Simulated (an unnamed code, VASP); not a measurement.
# Si47C47: results and run times by method

The system is a supercell of composition Si47C47 with a charge of −1 per cell. A run at the HSE06 level (94 atoms, 1×1×1 k mesh) took 13 min in the unnamed code, on 7 threads of an Arm Neoverse V2.

Cell: 94 atoms, edges of 9.234, 10.663 and 10.076 Å, angles of 90°, 10.55 Å³ per atom. Single point with forces, populations and analysis of states, run with the unnamed code. Settings: plane waves to 420 eV with PAW; a 1×1×1 k mesh; spin-polarised. HSE06 took 13 min on 7 threads of an Arm Neoverse V2. Result: largest force 0.278 eV/Å.

At one k point in this cell, the results of HSE06 may be off.

The cell is the same as above. Single point with forces, stress, populations and fields on a grid, run with VASP 6.6.1. Settings: plane waves to 520 eV with PAW (C, Si); a 1×1×1 k mesh; spin-polarised; PBEsol. Result: largest force 0.080 eV/Å, net moment 1.00 μB.

A busy host probably lengthened the run of PBEsol.

The HSE06 run was launched with `dft run in.yaml --threads 7 --pin off --max-ram 13300MiB --runs-dir r --events-out ev --progress --plain`.

Each time is the wall time of a single run on a host shared with other jobs, which makes it rough. The unnamed code was a development build of December 2026, and later builds may differ in speed. With spin, its times can include a search for a lower state. Results belong to these settings; their convergence is not shown here.
